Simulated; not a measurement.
# Timings for ZnSiO3: PBE and r²SCAN

The system is a crystal of composition ZnSiO3. A run at the r²SCAN level (20 atoms, 5×5×5 k mesh) finished in 2.6 min, on 1 thread of an Arm Neoverse V1. Every run below took under five minutes.

Cell: 20 atoms, space group Ibam, edges of 7.552 Å, angles of 102.3°, 93.1° and 137.1°, 13.59 Å³ per atom. Single points with forces, stress, populations and field gradients, run with an electronic-structure code. Settings: a 5×5×5 k mesh; no spin polarisation. Each run used 1 thread of an Arm Neoverse V1.
- PBE (plane waves to 420 eV with PAW): 77 s; gap 3.58 eV, pressure −0.4 GPa, largest force 0.075 eV/Å
- r²SCAN (plane waves to 500 eV with PAW): 2.6 min; gap 4.08 eV, pressure −5.4 GPa, largest force 0.235 eV/Å

No ratio is drawn from the two times, since the runs differ in settings.

The r²SCAN run was launched with `dft run input.yaml --threads 1 --pin off --max-ram 2560MiB --backend cpu --events-out ev --progress --plain --runs-dir out`.

Each time is the wall time of a single run on a shared host, where other jobs can slow it. The times of the program are those of a development build of December 2026. Gaps are read on the k mesh, which can miss the band edges. Results belong to these settings; their convergence is not shown here.
